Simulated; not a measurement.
# What PBE and PBE0 cost for CH7B5S

CH7B5S has 14 atoms, and is taken here with a charge of −2 and with spin multiplicity 3, which need not be its ground state. A run at the PBE0-D4/def2-TZVPD level (331 basis functions) finished in 2.3 min, on 4 threads of an Intel Xeon at 2.7 GHz. Every run below took under five minutes.

Neighbour distances include: C–S 1.85 Å, B–S 1.86 Å, B–B 1.66 to 1.86 Å, C–H 1.11 to 1.12 Å. Single points, run with an electronic-structure code. Settings: def2-TZVPD (331 functions); unrestricted; no search from other starts. Each one ran with 4 threads of an Intel Xeon at 2.7 GHz.

| Method | Energy (hartree) | Wall time | Notes |
| --- | --- | --- | --- |
| PBE-D4 | −564.31004 | 58 s | started from an earlier run |
| r²SCAN-D4 | −564.59234 | 86 s | started from an earlier run |
| PBE0-D4 | −564.36975 | 2.3 min |  |

No ratio to PBE-D4 is drawn for r²SCAN-D4 or PBE0-D4, because of different settings or a start from an earlier run. The highest filled level lies above zero in at least one run, where the extra charge is then held only by the finite basis.

The PBE0-D4 run was launched with `dft run in.yaml --threads 4 --pin off --events-out ev --progress --plain --max-ram 4787MiB`.

Each time is the wall time of a single run on a shared host, where other jobs can slow it. The times of the program are those of a development build of December 2026. Results belong to these settings; their convergence is not shown here.
